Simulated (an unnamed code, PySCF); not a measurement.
# Timings for C3H6N2Si: r²SCAN, CCSD(T) and more

C3H6N2Si (SMILES [SiH3]n1cccn1) has 12 atoms, and is taken here as neutral and with spin multiplicity 1. A run at the CCSD(T)/def2-SVP level (118 basis functions) finished in 5.7 s in the unnamed code, on 2 threads of an Intel Xeon 6975P-C (Granite Rapids).

Neighbour distances include: Si–N 1.78 Å, N–N 1.35 Å, C–N 1.32 to 1.36 Å, C–C 1.38 to 1.42 Å. Single points, run with the unnamed code. Each run used 2 threads of an Intel Xeon 6975P-C (Granite Rapids).

| Method | Basis | Energy (hartree) | Correlation energy (hartree) | Wall time | Notes |
| --- | --- | --- | --- | --- | --- |
| MP2 | def2-TZVPP (281 functions) | −516.01496 | −1.00607 | 6.0 s | 10 frozen orbitals |
| CCSD(T) | def2-SVP (118 functions) | −515.54734 | −0.89701 | 5.7 s | 10 frozen orbitals |

No ratio is drawn from the two times, since the runs differ in settings.

Another geometry was used too. Neighbour distances include: Si–N 1.76 Å, N–N 1.34 Å, C–N 1.31 to 1.35 Å, C–C 1.37 to 1.41 Å. NMR calculation, computed with PySCF 2.14.0 (with in-house routines). Settings: pcSseg-1 (139 functions); density fitting; BHandHLYP. Result: mean C shielding 49.8 ppm, mean H shielding 25.74 ppm, HOMO–LUMO gap 9.31 eV.

Neighbour distances include: Si–N 1.76 Å, N–N 1.34 Å, C–N 1.31 to 1.35 Å, C–C 1.37 to 1.41 Å. Single point, computed with the unnamed code. Settings: def2-SVP (118 functions); no search from other starts. r²SCAN-D4 took 1.4 s on 2 threads of an Intel Xeon 6975P-C (Granite Rapids). Result: energy −516.49619 hartree, HOMO–LUMO gap 5.78 eV.

The CCSD(T)/def2-SVP run was launched with `dft run input.yaml --threads 2 --pin off --max-ram 5220MiB --events-out events.jsonl --progress --plain --runs-dir runs`.

Each time is the wall time of a single run on a shared host, where other jobs can slow it. The times of the unnamed code are those of a development build of December 2026. Unless noted, its times include a search for a lower state from other starts. The results hold for the settings shown, and need not be converged.
